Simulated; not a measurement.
# BCl3 at 3 levels of theory: results, times and hardware

The system is a periodic cell of composition BCl3. A run at the HSE06 level (8 atoms, 3×3×3 k mesh) needed 23 min, on 1 thread of an Intel Xeon Platinum 8375C (Ice Lake).

Cell: 8 atoms, edges of 8.688 Å, angles of 44.5°, 36.57 Å³ per atom. Single points, run with an electronic-structure code. Settings: plane waves to 420 eV with PAW; no spin polarisation. Each run used 1 thread of an Intel Xeon Platinum 8375C (Ice Lake).

| Method | k mesh | Gap (eV) | Pressure (GPa) | Largest force (eV/Å) | Wall time | Notes |
| --- | --- | --- | --- | --- | --- | --- |
| PBE | 6×6×6 | 4.69 | – | – | 28 s | started from an earlier run; also analysis of states |
| PBEsol | 6×6×6 | 4.65 | −0.4 | 0.185 | 3.4 min | also forces, stress, bands on a path, DOS, Bader charges, populations and fields on a grid |
| HSE06 | 3×3×3 | 6.21 | −0.6 | 0.307 | 23 min | also forces, stress, bands on a path, DOS, populations and fields on a grid |

No ratio to PBE is drawn for HSE06, since the runs differ in settings.

The HSE06 run was launched with `dft run input.yaml --threads 1 --pin off --max-ram 2560MiB --backend cpu --events-out ev --progress --plain --runs-dir out`.

Each time is the wall time of a single run on a host shared with other jobs, which makes it rough. The program was a development build of December 2026, and later builds may differ in speed. Gaps are read on the k mesh, which can miss the band edges. Results belong to these settings; their convergence is not shown here.
